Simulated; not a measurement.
# What PBE and HSE06 cost for RuSn7O16

The system is a supercell of composition RuSn7O16 with a charge of +1 per cell. A run at the HSE06 level (24 atoms, 1×1×1 shifted k mesh) finished in 50 s, on 8 threads of an Arm Neoverse V1, building on an earlier run.

Cell: 24 atoms, edges of 6.827, 6.827 and 6.476 Å, angles of 90°, 12.58 Å³ per atom. Single points with forces, computed with an electronic-structure code. Settings: a 1×1×1 shifted k mesh; spin-polarised; total moment held. Each one ran with 8 threads of an Arm Neoverse V1.

| Method | Basis | Gap (eV) | Largest force (eV/Å) | Net moment (μB) | Wall time | Notes |
| --- | --- | --- | --- | --- | --- | --- |
| PBE | PAW (an earlier set), 550 eV | 0.32 | 0.030 | 3.00 | 6.6 s |  |
| r²SCAN | PAW (an earlier set), 500 eV | 1.05 | 0.136 | 3.00 | 12 s |  |
| HSE06 | PAW (an earlier set), 420 eV | 2.42 | 0.269 | 3.00 | 50 s | started from an earlier run; also populations, field gradients and analysis of states |

No ratio to PBE is drawn for r²SCAN or HSE06, since the runs differ in settings.

The HSE06 run was launched with `dft run input.yaml --threads 8 --pin off --max-ram 19783MiB --backend cpu --events-out ev --progress --plain --runs-dir out`.

Times are wall-clock times, each measured once on a shared host, where other jobs can slow it. The times of the program are those of a development build of December 2026. With spin, its times can include a search for a lower state. Gaps lie between the cell's highest filled and lowest empty level on the k mesh. The 1×1×1 mesh is coarse, and a denser one would cost more. The results hold for the settings shown, and need not be converged.
